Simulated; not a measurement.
# C5H6ClFGe: results and run times by method

C5H6ClFGe (SMILES FC1=C[CH2][GeH2][CH]=C1Cl) has 14 atoms, and is taken here as neutral and with spin multiplicity 1. A run at the CCSD(T)/def2-SVP level (164 basis functions) took 68 s, on 4 threads of an Arm Neoverse V2. Every run below took under five minutes.

Neighbour distances include: Ge–C 1.95 to 1.97 Å, C–Cl 1.76 Å, C–F 1.34 Å, C–C 1.34 to 1.50 Å. Single points, computed with an electronic-structure code. Each run used 4 threads of an Arm Neoverse V2.

| Method | Basis | Energy (hartree) | Correlation energy (hartree) | Wall time | Notes |
| --- | --- | --- | --- | --- | --- |
| MP2 | def2-TZVPP (360 functions) | −2828.70150 | −1.48861 | 15 s | 20 frozen orbitals |
| CCSD(T) | def2-SVP (164 functions) | −2827.75095 | −1.29797 | 68 s | 20 frozen orbitals |

No ratio is drawn from the two times, since the runs differ in settings.

Another geometry was used too. Neighbour distances include: Ge–C 1.94 to 1.98 Å, C–Cl 1.74 Å, C–F 1.35 Å, C–C 1.33 to 1.49 Å. Single point, run with an electronic-structure code. Settings: def2-SVP (164 functions); no search from other starts. r²SCAN-D4 took 2.5 s on 4 threads of an Arm Neoverse V2. Result: energy −2830.33136 hartree.

The CCSD(T)/def2-SVP run was launched with `dft run input.yaml --threads 4 --pin off --max-ram 7830MiB --events-out events.jsonl --progress --plain --runs-dir runs`.

Each time is the wall time of a single run on a shared host, where other jobs can slow it. The program was a development build of December 2026, and later builds may differ in speed. Unless noted, its times include a search for a lower state from other starts. The results hold for the settings shown, and need not be converged.
